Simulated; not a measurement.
# How long does r²SCAN take for Si4H4O?

Si4H4O (SMILES [SiH2]=[Si]1[Si-]=[O+][SiH2]1) has 9 atoms, and is taken here as neutral and with spin multiplicity 1. A run at the r²SCAN-D4/def2-SVP level (106 basis functions) needed 1.3 s, on 2 threads of an Intel Xeon 6975P-C (Granite Rapids). Every run below took under ten seconds.

Neighbour distances: Si–Si 2.22 to 2.41 Å, Si–O 1.63 to 1.69 Å, Si–H 1.47 to 1.48 Å. Single points, run with an electronic-structure code. Each run used 2 threads of an Intel Xeon 6975P-C (Granite Rapids).
- r²SCAN-D4 (def2-SVP, 106 functions; no search from other starts): 1.3 s; energy −1235.00195 hartree, HOMO–LUMO gap 2.10 eV
- HF (STO-3G, 45 functions): 0.22 s; energy −1218.46965 hartree

No ratio is drawn from the two times, since the runs differ in settings.

The r²SCAN-D4/def2-SVP run was launched with `dft run input.yaml --threads 2 --pin off --max-ram 4350MiB --events-out events.jsonl --progress --plain --runs-dir runs`.

Each time is the wall time of a single run on a host shared with other jobs, which makes it rough. The program was a development build of December 2026, and later builds may differ in speed. Unless noted, its times include a search for a lower state from other starts. The results hold for the settings shown, and need not be converged.
